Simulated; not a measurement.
# The cost of calculations on CH3NZn

CH3NZn (SMILES [CH]1=[NH+][ZnH-]1) has 6 atoms, and is taken here as neutral and with spin multiplicity 1. A run at the r²SCAN-D4/def2-SVP level (74 basis functions) finished in 3.9 s, on 1 thread of an AMD EPYC (Zen 3).

Neighbour distances include: Zn–N 2.25 Å, Zn–C 1.95 Å, C–N 1.27 Å, Zn–H 1.49 Å. Single points, run with an electronic-structure code. Each one ran with 1 thread of an AMD EPYC (Zen 3).

| Method | Basis | Energy (hartree) | HOMO–LUMO gap (eV) | Wall time | Notes |
| --- | --- | --- | --- | --- | --- |
| r²SCAN-D4 | def2-SVP (74 functions) | −1873.58951 | 4.14 | 3.9 s | no search from other starts |
| HF | STO-3G (31 functions) | −1850.03063 | – | 2.9 s |  |

No cost ratio is given, since the runs differ in settings.

The r²SCAN-D4/def2-SVP run was launched with `dft run input.yaml --threads 1 --pin off --max-ram 2610MiB --events-out events.jsonl --progress --plain --runs-dir runs`.

Times are wall-clock times, each measured once on a shared host, where other jobs can slow it. The program was a development build of December 2026, and later builds may differ in speed. Unless noted, its times include a search for a lower state from other starts. The results hold for the settings shown, and need not be converged.
